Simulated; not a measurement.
# S2O2 at 2 levels of theory: results, times and hardware

S2O2 has 4 atoms, and is taken here with a charge of −1 and with spin multiplicity 2. A run at the B3LYP5/x2c-TZVPPall level (146 basis functions) needed 3.3 s, on 2 threads of an AMD EPYC 7R13 (Zen 3).

Neighbour distances: S–S 1.98 Å, S–O 1.46 Å. Single points with forces, computed with an electronic-structure code. Settings: unrestricted. Each run used 2 threads of an AMD EPYC 7R13 (Zen 3).

| Method | Basis | Energy (hartree) | Wall time |
| --- | --- | --- | --- |
| RPBE | def2-SVP (64 functions) | −946.32168 | 0.91 s |
| B3LYP5 | x2c-TZVPPall (146 functions) | −949.05139 | 3.3 s |

No cost ratio is given, since the runs differ in settings.

The B3LYP5/x2c-TZVPPall run was launched with `dft run in.yaml --threads 2 --pin off --events-out ev --progress --plain --max-ram 32768MiB --backend cpu`.

Each time is the wall time of a single run on a host shared with other jobs, which makes it rough. The times of the program are those of a development build of December 2026. Unless noted, its times include a search for a lower state from other starts. Results belong to these settings; their convergence is not shown here.
